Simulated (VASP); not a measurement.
# The cost of calculations on CmNF

The system is a crystal of composition CmNF. A run at the r²SCAN level (6 atoms, 8×8×6 k mesh) finished in 31 min in VASP, with 1 MPI rank on an Intel Xeon.

Cell: 6 atoms, space group P4/nmm, edges of 3.938, 3.938 and 5.870 Å, angles of 90°, 15.17 Å³ per atom. Single points with forces, stress and populations, computed with VASP 6.6.1. Settings: an 8×8×6 k mesh; spin-polarised.

| Method | Basis | Gap (eV) | Pressure (GPa) | Largest force (eV/Å) | Net moment (μB) | Wall time | Hardware | Notes |
| --- | --- | --- | --- | --- | --- | --- | --- | --- |
| PBE | PAW (Cm, F, N), 600 eV | none | −3.1 | 0.187 | 12.00 | 8.8 min | 1 MPI rank, AMD EPYC (Zen 5) |  |
| PBEsol | PAW (Cm, F, N), 600 eV | none | −8.6 | 0.421 | 12.00 | 14 min | 1 MPI rank, AMD EPYC (Zen 3) |  |
| r²SCAN | PAW (Cm, F, N), 800 eV | none | −3.7 | 0.238 | 12.00 | 31 min | 1 MPI rank, Intel Xeon | also fields on a grid |

No ratio to PBE is drawn for r²SCAN, since the runs differ in hardware and settings. The time of r²SCAN includes a first step with PBE, which took 9.5 min.

Each step of the r²SCAN run was launched with `mpirun -np 1 vasp_std > vasp.out`.

Each time is the wall time of a single run on a host shared with other jobs, which makes it rough. Some runs may not have reached the lowest state. The results hold for the settings shown, and need not be converged.
